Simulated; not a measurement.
# YZr31O63 at 2 levels of theory: results, times and hardware

The system is a supercell of composition YZr31O63 with a charge of +2 per cell. A run at the HSE06 level (95 atoms, 1×1×1 shifted k mesh) took 66 s, on one NVIDIA GB200 GPU and 8 threads of an Arm Neoverse V2. Every run below took under five minutes.

Cell: 95 atoms, edges of 10.256, 10.423 and 10.590 Å, angles of 90°, 99.6° and 90°, 11.75 Å³ per atom. Single point with forces, populations and analysis of states, computed with an electronic-structure code. Settings: plane waves to 420 eV with PAW; a 1×1×1 shifted k mesh; spin-polarised; symmetry off. HSE06 took 66 s on one NVIDIA GB200 GPU and 8 threads of an Arm Neoverse V2. Result: gap 0.50 eV, largest force 0.273 eV/Å, net moment 1.00 μB.

At one k point in this cell, the results of HSE06 may be off.

Starting cell: 95 atoms, edges of 10.256, 10.423 and 10.590 Å, angles of 90°, 99.6° and 90°, 11.75 Å³ per atom. Its atoms' positions may differ from those above. Relaxation of the atoms, run with an electronic-structure code. Further output: populations. Settings: plane waves to 420 eV with PAW; a 1×1×1 shifted k mesh; spin-polarised; symmetry off. PBEsol took 9.3 s on one NVIDIA GB200 GPU and 8 threads of an Arm Neoverse V2. Result: gap 0.07 eV, net moment 0.97 μB.

The HSE06 run was launched with `dft run in.yaml --threads 8 --pin off --max-ram 118750MiB --runs-dir r --events-out ev --progress --plain --backend cuda --devices 0, --max-vram 170GiB`.

Times are wall-clock times, each measured once on a shared host, where other jobs can slow it. Other jobs may have used the GPU too. The times of the program are those of a development build of December 2026. With spin, its times can include a search for a lower state. Gaps lie between the cell's highest filled and lowest empty level on the k mesh. The results hold for the settings shown, and need not be converged.
